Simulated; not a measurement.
CH2KN: results and run times by method

CH2KN (SMILES C=[N][K]) has 5 atoms, and is taken here as neutral and with spin multiplicity 3, which need not be its ground state. A run at the CCSD(T)/def2-TZVPP level (123 basis functions) finished in 1.7 min, on 1 thread of an Intel Xeon at 2.5 GHz (Skylake/Cascade Lake).

Neighbour distances: K–N 2.90 Å, C–N 1.24 Å, C–H 1.11 Å. Single point, run with an electronic-structure code. Settings: def2-TZVPP (123 functions); unrestricted. CCSD(T) (7 frozen orbitals) took 1.7 min on 1 thread of an Intel Xeon at 2.5 GHz (Skylake/Cascade Lake). Result: energy −693.15645 hartree, correlation energy −0.53024 hartree.

⟨S²⟩ of the unrestricted determinant reaches 2.18, against 2.00 for a pure spin state.

Another geometry was used too. Neighbour distances: K–N 2.37 Å, C–N 1.25 Å, C–H 1.13 Å. Single point, computed with an electronic-structure code. Settings: def2-TZVPD (128 functions); unrestricted. PBE0 took 29 s on 1 thread of an Intel Xeon at 2.5 GHz (Skylake/Cascade Lake). Result: energy −693.63603 hartree.

The CCSD(T)/def2-TZVPP run was launched with:
    dft run input.yaml --threads 1 --pin off --max-ram 2610MiB --events-out events.jsonl --progress --plain --runs-dir runs

Times are wall-clock times, each measured once on a host shared with other jobs, which makes it rough. The program was a development build of December 2026, and later builds may differ in speed. Unless noted, its times include a search for a lower state from other starts. Results belong to these settings; their convergence is not shown here.
